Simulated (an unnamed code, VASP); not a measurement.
# ScRh2Zn: results and run times by method

The system is a crystal of composition ScRh2Zn. A relaxation of cell and atoms at the r²SCAN level (4 atoms, 14×14×14 k mesh) needed 2.6 min in the unnamed code, on 1 thread of an Arm Neoverse V1.

Starting cell: 4 atoms, space group Fm-3m, edges of 4.412 Å, angles of 60°, 15.18 Å³ per atom. Relaxation of cell and atoms, computed with the unnamed code. Settings: plane waves to 500 eV with PAW; a 14×14×14 k mesh; no spin polarisation. r²SCAN took 2.6 min on 1 thread of an Arm Neoverse V1. Result: relaxed volume 14.79 Å³/atom, no gap.

The cell is the same as at the start above. Single point, run with VASP 6.6.1. Settings: plane waves to 500 eV with PAW (Rh_pv, Sc_sv, Zn); a 6×6×6 k mesh; no spin polarisation. PBE result: no gap, pressure 0.4 GPa.

A busy host probably lengthened the run of PBE.

The r²SCAN run was launched with `dft run input.yaml --threads 1 --pin off --max-ram 2560MiB --backend cpu --events-out ev --progress --plain --runs-dir out`.

Times are wall-clock times, each measured once on a shared host, where other jobs can slow it. The unnamed code was a development build of December 2026, and later builds may differ in speed. The results hold for the settings shown, and need not be converged.
